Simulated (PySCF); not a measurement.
# What CAM-B3LYP and PBE0 cost for NaH4F4

NaH4F4 has 9 atoms, and is taken here with a charge of +1 and with spin multiplicity 1. An NMR calculation at the PBE0/pcSseg-2 level (228 basis functions) finished in 29 s in PySCF, on 1 thread of an Arm Neoverse N1. Every run below took under a minute.

Neighbour distances: Na–F 2.15 to 2.22 Å, F–H 0.93 to 0.95 Å. No bond of normal length joins NaH3F3 and HF, which come within 1.58 Å. TDDFT calculation with polarisability, run with PySCF 2.14.0 (with in-house routines). Settings: def2-SVPD (142 functions); density fitting. CAM-B3LYP (6 singlets and 2 triplets) took 23 s on 1 thread of an Arm Neoverse N1. Result: lowest singlet excitation 10.80 eV, HOMO–LUMO gap 14.01 eV.

The geometry is the same as above. NMR calculation with field gradients, run with PySCF 2.14.0 (with in-house routines). Settings: pcSseg-2 (228 functions); density fitting. PBE0 took 29 s on 1 thread of an Arm Neoverse N1. Result: mean H shielding 25.48 ppm, HOMO–LUMO gap 11.71 eV.

Times are wall-clock times, each measured once on a host shared with other jobs, which makes it rough. The results hold for the settings shown, and need not be converged.
